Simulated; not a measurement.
What PBE and r²SCAN cost for BeIr2Al

The system is a crystal of composition BeIr2Al. A relaxation of cell and atoms at the r²SCAN level (4 atoms, 14×14×14 k mesh) took 65 s, on 1 thread of an Arm Neoverse V2.

Starting cell: 4 atoms, space group Fm-3m, edges of 4.131 Å, angles of 60°, 12.46 Å³ per atom. Relaxations of cell and atoms, run with an electronic-structure code. Settings: a 14×14×14 k mesh; no spin polarisation.

Method  Basis        Relaxed volume (Å³/atom)  Gap (eV)  Wall time  Hardware
PBE     PAW, 420 eV  12.45                     none      27 s       1 thread, Arm Neoverse V1
r²SCAN  PAW, 500 eV  12.21                     none      65 s       1 thread, Arm Neoverse V2

No cost ratio is given, since the runs differ in hardware and settings.

The r²SCAN run was launched with:
    dft run input.yaml --threads 1 --pin off --max-ram 2560MiB --backend cpu --events-out ev --progress --plain --runs-dir out

Each time is the wall time of a single run on a host shared with other jobs, which makes it rough. The program was a development build of December 2026, and later builds may differ in speed. The results hold for the settings shown, and need not be converged.
